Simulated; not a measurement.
# CH7AlSi2 at 11 levels of theory: results, times and hardware

CH7AlSi2 (SMILES C[SiH]1[AlH][SiH2]1) has 11 atoms, and is taken here as neutral and with spin multiplicity 1. A run at the CCSD(T)/def2-TZVPP level (255 basis functions) finished in 9.8 min, on 2 threads of an Arm Neoverse V2.

Neighbour distances include: Si–Si 2.33 Å, Al–Si 2.40 to 2.42 Å, Si–C 1.88 Å, Si–H 1.49 to 1.51 Å. Single points, computed with an electronic-structure code. Hardware for each run: 2 threads of an Arm Neoverse V2.

| Method | Basis | Energy (hartree) | Correlation energy (hartree) | HOMO–LUMO gap (eV) | Dipole (D) | Wall time | Notes |
| --- | --- | --- | --- | --- | --- | --- | --- |
| LDA | def2-TZVPP (255 functions) | −859.94098 | – | 2.21 | – | 2.3 s |  |
| revPBE-D4 | def2-TZVPP (255 functions) | −863.56822 | – | 2.37 | – | 3.9 s |  |
| B97M-V | def2-TZVPP (255 functions) | −863.52986 | – | 2.61 | – | 18 s |  |
| r²SCAN-D4 | def2-TZVPP (255 functions) | −863.62013 | – | 2.69 | 1.12 | 8.5 s | also forces |
| HSE06-D4 | def2-TZVPP (255 functions) | −863.30168 | – | 3.22 | – | 6.0 s |  |
| PBE0-D4 | def2-TZVPP (255 functions) | −863.32433 | – | 3.97 | – | 6.0 s |  |
| r²SCANh-D4 | def2-TZVPP (255 functions) | −863.61352 | – | 3.29 | – | 9.5 s |  |
| PBE-QIDH | def2-TZVPP (255 functions) | −863.04485 | – | – | – | 10 s | 16 frozen orbitals |
| MP2 | def2-QZVPP (477 functions) | −862.27003 | −0.53481 | – | – | 33 s | 16 frozen orbitals |
| RPA@PBE | def2-TZVPP (255 functions) | −862.59915 | −0.94678 | – | – | 8.5 s | 16 frozen orbitals |
| CCSD(T) | def2-TZVPP (255 functions) | −862.29502 | −0.58551 | – | – | 9.8 min | 16 frozen orbitals |

On like hardware and at like settings, PBE-QIDH/def2-TZVPP took about 4.3 times as long as LDA/def2-TZVPP, RPA@PBE/def2-TZVPP about 3.7 times and CCSD(T)/def2-TZVPP about 260 times. No ratio to LDA/def2-TZVPP is drawn for r²SCAN-D4/def2-TZVPP or MP2/def2-QZVPP, since the runs differ in settings.

The CCSD(T)/def2-TZVPP run was launched with `dft run in.yaml --threads 2 --pin off --events-out ev --progress --plain --max-ram 4352MiB`.

Times are wall-clock times, each measured once on a host shared with other jobs, which makes it rough. The program was a development build of December 2026, and later builds may differ in speed. Unless noted, its times include a search for a lower state from other starts. Results belong to these settings; their convergence is not shown here.
